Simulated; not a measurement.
CH2BF: results and run times by method

CH2BF has 5 atoms, and is taken here as neutral and with spin multiplicity 1. A run at the CCSD(T)/def2-TZVPP level (121 basis functions) needed 5.5 s, on 2 threads of an Arm Neoverse V1. Every run below took under ten seconds.

Neighbour distances: B–F 1.28 Å, B–C 1.38 Å, C–H 1.08 Å. Single points, run with an electronic-structure code. Each one ran with 2 threads of an Arm Neoverse V1.

Method     Basis                       Energy (hartree)  Correlation energy (hartree)  HOMO–LUMO gap (eV)  Wall time  Notes
BLYP-D4    def2-TZVPP (121 functions)  −164.03002        –                             –                   0.80 s
PBE-D4     def2-TZVPP (121 functions)  −163.86865        –                             –                   0.80 s
B97M-V     def2-TZVPP (121 functions)  −164.03658        –                             –                   3.0 s
r²SCAN-D4  def2-TZVPP (121 functions)  −163.97417        –                             –                   1.5 s
B3LYP-D4   def2-TZVPP (121 functions)  −164.07030        –                             –                   0.85 s
PBE0-D4    def2-TZVPP (121 functions)  −163.87652        –                             6.03                0.80 s
ωB97M-V    def2-TZVPP (121 functions)  −164.00343        –                             –                   3.0 s
B2PLYP     def2-TZVPP (121 functions)  −163.94468        –                             –                   1.4 s      3 frozen orbitals
MP2        def2-QZVPP (231 functions)  −163.76300        −0.54079                      –                   3.7 s      3 frozen orbitals
RPA@PBE    def2-TZVPP (121 functions)  −163.98077        −0.79672                      –                   1.8 s      3 frozen orbitals
CCSD(T)    def2-TZVPP (121 functions)  −163.74979        −0.53531                      –                   5.5 s      3 frozen orbitals

At the same numerical settings on the same kind of machine, B2PLYP/def2-TZVPP took about 0.48 times as long as B97M-V/def2-TZVPP, RPA@PBE/def2-TZVPP about 0.58 times and CCSD(T)/def2-TZVPP about 1.8 times. A ratio under one can come from fewer iterations or a quieter host. No ratio to B97M-V/def2-TZVPP is drawn for B3LYP-D4/def2-TZVPP, PBE0-D4/def2-TZVPP or MP2/def2-QZVPP, because of different settings or a very short run.

The CCSD(T)/def2-TZVPP run was launched with:
    dft run in.yaml --threads 2 --pin off --events-out ev --progress --plain --max-ram 4352MiB

Each time is the wall time of a single run on a host shared with other jobs, which makes it rough. The program was a development build of December 2026, and later builds may differ in speed. Unless noted, its times include a search for a lower state from other starts. The results hold for the settings shown, and need not be converged.
